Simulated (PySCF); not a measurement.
# C5H7O2: results and run times by method

C5H7O2 (SMILES CCC=CC(=O)[O-]) has 14 atoms, and is taken here with a charge of −1 and with spin multiplicity 1. An NMR calculation at the PBE0/pcSseg-1 level (154 basis functions) finished in 15 s in PySCF, on 1 thread of an Arm Neoverse V1. Every run below took under a minute.

Neighbour distances: C–O 1.24 Å, C–C 1.33 to 1.55 Å, C–H 1.09 to 1.10 Å. NMR calculations with field gradients, computed with PySCF 2.14.0 (with in-house routines). Settings: density fitting. Each run used 1 thread of an Arm Neoverse V1.

| Method | Basis | Mean C shielding (ppm) | Mean H shielding (ppm) | HOMO–LUMO gap (eV) | Wall time | Notes |
| --- | --- | --- | --- | --- | --- | --- |
| LDA | 3-21G (77 functions) | 121.6 | 29.77 | 2.69 | 7.9 s | also a triplet excitation |
| PBE0 | pcSseg-1 (154 functions) | 87.2 | 28.76 | 5.48 | 15 s |  |
| ωB97X-D | pcSseg-1 (154 functions) | 87.0 | 28.91 | 9.19 | 21 s |  |

No ratio to LDA/3-21G is drawn for PBE0/pcSseg-1 or ωB97X-D/pcSseg-1, since the runs differ in settings.

Times are wall-clock times, each measured once on a shared host, where other jobs can slow it. The results hold for the settings shown, and need not be converged.
